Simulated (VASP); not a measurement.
# BaGaSi: results and run times by method

The system is a crystal of composition BaGaSi. A run at the r²SCAN level (3 atoms, 12×12×8 k mesh) finished in 6.1 min in VASP, with 1 MPI rank on an Intel Xeon Platinum 8488C (Sapphire Rapids). Every run below took under ten minutes.

Cell: 3 atoms, space group P-6m2, edges of 4.238, 4.238 and 5.182 Å, angles of 90°, 90° and 120°, 26.87 Å³ per atom. Single points with forces and stress, computed with VASP 6.6.1. Settings: plane waves to 520 eV with PAW (Ba_sv, Ga_d, Si); no spin polarisation.
- PBE (6×6×4 mesh): 32 s with 1 MPI rank on an Intel Xeon Platinum 8375C (Ice Lake); no gap, pressure 0.6 GPa
- PBEsol (12×12×8 mesh): 2.3 min with 1 MPI rank on an Intel Xeon Platinum 8259CL (Cascade Lake); no gap, pressure −1.5 GPa

No ratio is drawn from the two times, since the runs differ in hardware and settings.

Another cell: 3 atoms, space group P-6m2, edges of 4.270, 4.270 and 5.136 Å, angles of 90°, 90° and 120°, 27.04 Å³ per atom. Single point with forces and stress, run with VASP 6.6.1. Settings: plane waves to 550 eV with PAW (Ba_sv, Ga_d, Si); a 12×12×8 k mesh; no spin polarisation. r²SCAN took 6.1 min with 1 MPI rank on an Intel Xeon Platinum 8488C (Sapphire Rapids). Result: no gap, pressure −0.4 GPa.

The time of r²SCAN includes a first step with PBE, which took 91 s.

Each step of the r²SCAN run was launched with `mpirun -np 1 vasp_std > vasp.out`.

Each time is the wall time of a single run on a host shared with other jobs, which makes it rough. Results belong to these settings; their convergence is not shown here.
